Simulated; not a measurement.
# GaS at 11 levels of theory: results, times and hardware

GaS has 2 atoms, and is taken here with a charge of +1 and with spin multiplicity 3, which need not be its ground state. A run at the CCSDT(Q)/cc-pVTZ level (77 basis functions) finished in 1.8 min, on 1 thread of an Arm Neoverse N1.

Neighbour distances: Ga–S 2.07 Å. Single points, computed with an electronic-structure code. Settings: cc-pVTZ (77 functions); unrestricted. Each run used 1 thread of an Arm Neoverse N1.

| Method | Energy (hartree) | Correlation energy (hartree) | Wall time | Notes |
| --- | --- | --- | --- | --- |
| BLYP | −2322.83399 | – | 9.5 s |  |
| PBE | −2322.29145 | – | 8.5 s |  |
| r²SCAN | −2322.71293 | – | 27 s | also forces |
| HF | −2320.55363 | – | 3.0 s |  |
| B3LYP | −2322.82066 | – | 7.0 s |  |
| BHLYP | −2322.73758 | – | 7.5 s |  |
| ωB97M-V | −2322.63177 | – | 30 s | also forces |
| B2PLYP | −2322.21967 | – | 11 s | 19 frozen orbitals |
| RPA@PBE | −2320.84434 | −0.32339 | 13 s | 19 frozen orbitals |
| CCSD(T) | −2320.75101 | −0.19738 | 25 s | 19 frozen orbitals; also forces |
| CCSDT(Q) | −2320.75272 | −0.19909 | 1.8 min | 19 frozen orbitals |

No ratio to PBE is drawn for the higher levels, because of different settings or searches for a lower state. CCSDT(Q) lies 1.71 millihartree below CCSD(T).

The CCSDT(Q) run was launched with `dft run in.yaml --threads 1 --pin off --events-out ev --progress --plain --max-ram 2393MiB`.

Each time is the wall time of a single run on a host shared with other jobs, which makes it rough. The times of the program are those of a development build of December 2026. Unless noted, its times include a search for a lower state from other starts. The results hold for the settings shown, and need not be converged.
